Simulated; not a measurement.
C3H5F3SSi: results and run times by method

C3H5F3SSi (SMILES CC(=S)C[Si](F)(F)F) has 13 atoms, and is taken here as neutral and with spin multiplicity 3, which need not be its ground state. A run at the CCSD(T)/def2-SVP level (145 basis functions) needed 2.4 min, on 4 threads of an Arm Neoverse V2.

Neighbour distances include: Si–F 1.61 Å, C–S 1.73 Å, Si–C 1.86 Å, C–C 1.50 to 1.51 Å. Single points, run with an electronic-structure code. Settings: unrestricted. Each run used 4 threads of an Arm Neoverse V2.

Method   Basis                       Energy (hartree)  Correlation energy (hartree)  Wall time  Notes
MP2      def2-TZVPP (340 functions)  −1103.15696       −1.48832                      33 s       16 frozen orbitals
CCSD(T)  def2-SVP (145 functions)    −1102.13154       −1.23288                      2.4 min    16 frozen orbitals

No cost ratio is given, since the runs differ in settings.

The CCSD(T)/def2-SVP run was launched with:
    dft run input.yaml --threads 4 --pin off --max-ram 7830MiB --events-out events.jsonl --progress --plain --runs-dir runs

Each time is the wall time of a single run on a host shared with other jobs, which makes it rough. The program was a development build of December 2026, and later builds may differ in speed. Unless noted, its times include a search for a lower state from other starts. Results belong to these settings; their convergence is not shown here.
